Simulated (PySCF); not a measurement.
# How long does PBE0 take for C5H12Se?

C5H12Se (SMILES CCC(C)(C)[SeH]) has 18 atoms, and is taken here as neutral and with spin multiplicity 1. An NMR calculation at the PBE0/pcSseg-1 level (186 basis functions) finished in 46 s in PySCF, on 1 thread of an Intel Xeon at 2.7 GHz. Every run below took under a minute.

Neighbour distances: C–Se 2.03 Å, C–C 1.52 to 1.53 Å, Se–H 1.45 Å, C–H 1.09 Å. NMR calculations with field gradients, run with PySCF 2.14.0 (with in-house routines). Settings: density fitting. Each one ran with 1 thread of an Intel Xeon at 2.7 GHz.
- LDA (6-31G, 96 functions; also a triplet excitation): 19 s; mean C shielding 160.3 ppm, mean H shielding 30.79 ppm, HOMO–LUMO gap 4.47 eV
- PBE0 (pcSseg-1, 186 functions): 46 s; mean C shielding 149.5 ppm, mean H shielding 30.20 ppm, HOMO–LUMO gap 6.50 eV

No ratio is drawn from the two times, since the runs differ in settings.

Each time is the wall time of a single run on a shared host, where other jobs can slow it. The results hold for the settings shown, and need not be converged.
